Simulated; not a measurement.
# Timings for C5H5F3Ti: PBE, PBE0 and more

C5H5F3Ti has 14 atoms, and is taken here with a charge of +1 and with spin multiplicity 2. A run at the PBE0-D4/def2-TZVP level (323 basis functions) needed 2.7 min, on 4 threads of an Arm Neoverse V2. Every run below took under five minutes.

Neighbour distances: Ti–F 1.76 Å, Ti–C 2.38 Å, C–C 1.42 Å, C–H 1.09 Å. Single points, run with an electronic-structure code. Settings: def2-TZVP (323 functions); unrestricted; no search from other starts. Each one ran with 4 threads of an Arm Neoverse V2.
- LDA (started from an earlier run): 24 s; energy −1336.94037 hartree
- PBE-D4 (started from an earlier run): 43 s; energy −1341.90862 hartree
- PBE0-D4: 2.7 min; energy −1341.91394 hartree

No ratio to PBE-D4 is drawn for PBE0-D4, since the runs differ in settings.

The PBE0-D4 run was launched with `dft run in.yaml --threads 4 --pin off --events-out ev --progress --plain --max-ram 4787MiB`.

Each time is the wall time of a single run on a shared host, where other jobs can slow it. The times of the program are those of a development build of December 2026. Results belong to these settings; their convergence is not shown here.
